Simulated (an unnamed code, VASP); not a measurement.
# The cost of calculations on BrCl

The system is a crystal of composition BrCl. A relaxation of cell and atoms at the r²SCAN+rVV10 level (2 atoms, 6×6×6 k mesh) took 2.3 min in VASP, with 1 MPI rank on an Intel Xeon Platinum 8488C (Sapphire Rapids).

Starting cell: 2 atoms, space group Pm-3m, edges of 3.513 Å, angles of 90°, 21.67 Å³ per atom. Relaxation of cell and atoms, computed with VASP 6.6.1. Settings: plane waves to 550 eV with PAW (Br, Cl); a 6×6×6 k mesh; no spin polarisation. r²SCAN+rVV10 took 2.3 min with 1 MPI rank on an Intel Xeon Platinum 8488C (Sapphire Rapids). Result: relaxed volume 22.79 Å³/atom, no gap.

The time of r²SCAN+rVV10 includes a first relaxation with PBE, which took 12 s.

Starting cell: 16 atoms, space group P1, edges of 6.908, 7.098 and 7.074 Å, angles of 89.6°, 90.3° and 90.1°, 21.68 Å³ per atom. Relaxation of cell and atoms, run with the unnamed code. Settings: plane waves to 420 eV with PAW; a 4×4×4 k mesh; no spin polarisation; PBEsol. Result: relaxed volume 31.40 Å³/atom, gap 1.85 eV.

Each step of the r²SCAN+rVV10 run was launched with `mpirun -np 1 vasp_std > vasp.out`.

Each time is the wall time of a single run on a shared host, where other jobs can slow it. Gaps are read on the k mesh, which can miss the band edges. Results belong to these settings; their convergence is not shown here.
